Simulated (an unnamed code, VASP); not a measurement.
# What r²SCAN cost for Na2SrTe2

The system is a crystal of composition Na2SrTe2. A relaxation of cell and atoms at the r²SCAN+rVV10 level (5 atoms, 8×8×8 k mesh) needed 2.8 min in the unnamed code, on 2 threads of an Arm Neoverse V1.

Starting cell: 5 atoms, space group I4/mmm, edges of 8.467 Å, angles of 149.7°, 149.7° and 43.3°, 30.74 Å³ per atom. Relaxation of cell and atoms, computed with the unnamed code. Settings: plane waves to 500 eV with PAW; an 8×8×8 k mesh; no spin polarisation. r²SCAN+rVV10 took 2.8 min on 2 threads of an Arm Neoverse V1. Result: relaxed volume 31.19 Å³/atom, gap 2.02 eV.

The cell is the same as at the start above. Single point with forces and stress, run with VASP 6.6.1. Settings: plane waves to 500 eV with PAW (Na_pv, Sr_sv, Te); a 6×6×6 k mesh; no spin polarisation. PBEsol result: gap 1.49 eV, pressure 0.1 GPa, largest force 0.007 eV/Å.

The r²SCAN+rVV10 run was launched with `dft run input.yaml --threads 2 --pin off --max-ram 2211MiB --backend cpu --events-out ev --progress --plain --runs-dir out`.

Each time is the wall time of a single run on a shared host, where other jobs can slow it. The times of the unnamed code are those of a development build of December 2026. Gaps are read on the k mesh, which can miss the band edges. Results belong to these settings; their convergence is not shown here.
